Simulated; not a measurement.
# CH2Br2: results and run times by method

CH2Br2 (SMILES [CH2-][Br+]Br) has 5 atoms, and is taken here as neutral and with spin multiplicity 1. A run at the CCSD(T)/def2-TZVPP level (155 basis functions) needed 32 s, on 2 threads of an Intel Xeon Platinum 8559C (Emerald Rapids).

Neighbour distances: Br–Br 2.68 Å, C–Br 1.77 Å, C–H 1.09 Å. Single points, run with an electronic-structure code. Hardware for each run: 2 threads of an Intel Xeon Platinum 8559C (Emerald Rapids).
- PBE0 (def2-TZVPD, 169 functions; also forces): 3.3 s; energy −5186.90047 hartree, HOMO–LUMO gap 3.40 eV, dipole 4.90 D
- CCSD(T) (def2-TZVPP, 155 functions; 19 frozen orbitals): 32 s; energy −5184.55617 hartree, correlation energy −0.80385 hartree

No cost ratio is given, since the runs differ in settings.

Another geometry was used too. Neighbour distances: Br–Br 2.68 Å, C–Br 1.77 Å, C–H 1.07 Å. Single point, computed with an electronic-structure code. Settings: def2-SVP (88 functions); no search from other starts. r²SCAN-D4 took 0.68 s on 2 threads of an Intel Xeon Platinum 8559C (Emerald Rapids). Result: energy −5186.83701 hartree.

The CCSD(T)/def2-TZVPP run was launched with `dft run input.yaml --threads 2 --pin off --max-ram 4350MiB --events-out events.jsonl --progress --plain --runs-dir runs`.

Each time is the wall time of a single run on a host shared with other jobs, which makes it rough. The times of the program are those of a development build of December 2026. Unless noted, its times include a search for a lower state from other starts. Results belong to these settings; their convergence is not shown here.
